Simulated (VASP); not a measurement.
# AcN: results and run times by method

The system is a crystal of composition AcN. A run at the HSE06 level (4 atoms, 4×4×4 k mesh) took 60 min in VASP, with 1 MPI rank on an Intel Xeon.

Cell: 4 atoms, space group P4/nmm, edges of 4.619, 4.619 and 3.992 Å, angles of 90°, 21.29 Å³ per atom. Single points with forces and stress, run with VASP 6.6.1. Settings: no spin polarisation.
- PBE+U (plane waves to 600 eV with PAW (Ac, N); 6×6×6 mesh; U = 4 eV on Ac; also fields on a grid): 85 s with 1 MPI rank on an Intel Xeon; gap 0.74 eV, pressure 2.8 GPa, largest force 0.234 eV/Å
- r²SCAN (plane waves to 800 eV with PAW (Ac, N); 6×6×6 mesh): 9.9 min with 1 MPI rank on an Intel Xeon (Emerald Rapids); gap 1.34 eV, pressure −0.7 GPa, largest force 0.026 eV/Å
- HSE06 (plane waves to 520 eV with PAW (Ac, N); 4×4×4 mesh): 60 min with 1 MPI rank on an Intel Xeon; gap 1.63 eV, pressure −2.0 GPa, largest force 0.165 eV/Å

No ratio to PBE+U is drawn for r²SCAN or HSE06, since the runs differ in hardware or settings. The times of r²SCAN and HSE06 include a first step with PBE, which took 2.5 min and 28 s.

Each step of the HSE06 run was launched with `mpirun -np 1 vasp_std > vasp.out`.

Times are wall-clock times, each measured once on a shared host, where other jobs can slow it. Gaps are read on the k mesh, which can miss the band edges. The results hold for the settings shown, and need not be converged.
